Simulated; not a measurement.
# Timings for CHSSi: PBE, CCSD(T) and more

CHSSi has 4 atoms, and is taken here with a charge of −1 and with spin multiplicity 1. A run at the CCSD(T)/def2-TZVPPD level (153 basis functions) needed 19 s, on 2 threads of an Arm Neoverse V1. Every run below took under a minute.

Neighbour distances: Si–S 2.36 Å, C–S 1.83 Å, Si–C 1.71 Å, C–H 1.08 Å. Single points, computed with an electronic-structure code. Settings: def2-TZVPPD (153 functions). Each run used 2 threads of an Arm Neoverse V1.

| Method | Energy (hartree) | Correlation energy (hartree) | HOMO–LUMO gap (eV) | Wall time | Notes |
| --- | --- | --- | --- | --- | --- |
| PBE-D4 | −726.04844 | – | – | 1.5 s |  |
| r²SCAN-D4 | −726.32820 | – | – | 3.7 s |  |
| B3LYP-D4 | −726.44942 | – | – | 2.9 s |  |
| PBE0-D4 | −726.10002 | – | 3.18 | 2.1 s |  |
| ωB97M-V | −726.35166 | – | – | 8.0 s |  |
| CCSD(T) | −725.40032 | −0.51197 | – | 19 s | 11 frozen orbitals |

At the same numerical settings on the same kind of machine, r²SCAN-D4 took about 2.4 times as long as PBE-D4, and ωB97M-V about 5.3 times. No ratio to PBE-D4 is drawn for B3LYP-D4 or CCSD(T), because of possibly different loads on the hosts. The highest filled level lies above zero in at least one run, where the extra charge is then held only by the finite basis.

The CCSD(T) run was launched with `dft run in.yaml --threads 2 --pin off --events-out ev --progress --plain --max-ram 4352MiB`.

Each time is the wall time of a single run on a host shared with other jobs, which makes it rough. The program was a development build of December 2026, and later builds may differ in speed. Unless noted, its times include a search for a lower state from other starts. The results hold for the settings shown, and need not be converged.
